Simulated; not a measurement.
CH7GeNSi at 8 levels of theory: results, times and hardware

CH7GeNSi (SMILES [SiH3][GeH]1[CH2][NH]1) has 11 atoms, and is taken here as neutral and with spin multiplicity 1. A run at the CCSD(T)/def2-TZVPP level (250 basis functions) took 3.4 min, on 4 threads of an Arm Neoverse V1.

Neighbour distances include: Ge–Si 2.35 Å, Ge–N 1.90 Å, Ge–C 1.93 Å, C–N 1.46 Å. Single points, run with an electronic-structure code. Each one ran with 4 threads of an Arm Neoverse V1.

Method     Basis                       Energy (hartree)  Correlation energy (hartree)  HOMO–LUMO gap (eV)  Dipole (D)  Wall time  Notes
PBE-D4     def2-TZVPP (250 functions)  −2462.97958       –                             3.95                1.45        2.9 s      also forces
r²SCAN-D4  def2-TZVPP (250 functions)  −2463.47239       –                             4.33                1.52        6.5 s      also forces
B3LYP-D4   def2-TZVPP (250 functions)  −2463.64710       –                             5.42                1.66        6.0 s      also forces
PBE0-D4    def2-TZVPP (250 functions)  −2463.06979       –                             5.83                –           3.8 s
ωB97X-V    def2-TZVPP (250 functions)  −2463.29475       –                             10.01               –           9.5 s
B2PLYP     def2-TZVPP (250 functions)  −2462.98572       –                             –                   –           7.0 s      16 frozen orbitals
MP2        def2-QZVPP (483 functions)  −2461.80464       −1.07210                      –                   –           28 s       16 frozen orbitals
CCSD(T)    def2-TZVPP (250 functions)  −2461.52120       −0.84401                      –                   –           3.4 min    16 frozen orbitals

With matching settings and hardware, r²SCAN-D4/def2-TZVPP took about 2.2 times as long as PBE-D4/def2-TZVPP, and B3LYP-D4/def2-TZVPP about 2.1 times. No ratio to PBE-D4/def2-TZVPP is drawn for the other higher levels, since the runs differ in settings.

The CCSD(T)/def2-TZVPP run was launched with:
    dft run in.yaml --threads 4 --pin off --events-out ev --progress --plain --max-ram 10444MiB

Times are wall-clock times, each measured once on a shared host, where other jobs can slow it. The program was a development build of December 2026, and later builds may differ in speed. Unless noted, its times include a search for a lower state from other starts. The results hold for the settings shown, and need not be converged.
